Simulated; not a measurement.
What PBEsol and HSE06 cost for Cd32O32F

The system is a supercell of composition Cd32O32F with a charge of −1 per cell. A run at the HSE06 level (65 atoms, 1×1×1 shifted k mesh) needed 31 s, on one NVIDIA GB300 GPU and 8 threads of an Arm Neoverse V2. Every run below took under a minute.

Cell: 65 atoms, edges of 9.381 Å, angles of 90°, 12.70 Å³ per atom. Single point with forces, populations and analysis of states, run with an electronic-structure code. Settings: plane waves to 420 eV with PAW; a 1×1×1 shifted k mesh; no spin polarisation; symmetry off. HSE06 took 31 s on one NVIDIA GB300 GPU and 8 threads of an Arm Neoverse V2. Result: gap 2.33 eV, largest force 0.114 eV/Å.

Starting cell: 65 atoms, edges of 9.381 Å, angles of 90°, 12.70 Å³ per atom. Its atoms' positions may differ from those above. Relaxation of the atoms, run with an electronic-structure code. Further output: populations. Settings: plane waves to 420 eV with PAW; a 1×1×1 shifted k mesh; no spin polarisation; symmetry off. PBEsol took 6.1 s on one NVIDIA GB300 GPU and 8 threads of an Arm Neoverse V2. Result: gap 0.99 eV.

The HSE06 run was launched with:
    dft run in.yaml --threads 8 --pin off --max-ram 118750MiB --runs-dir r --events-out ev --progress --plain --backend cuda --devices 0,

Each time is the wall time of a single run on a shared host, where other jobs can slow it. Other jobs may have used the GPU too. The times of the program are those of a development build of December 2026. Gaps lie between the cell's highest filled and lowest empty level on the k mesh. The results hold for the settings shown, and need not be converged.
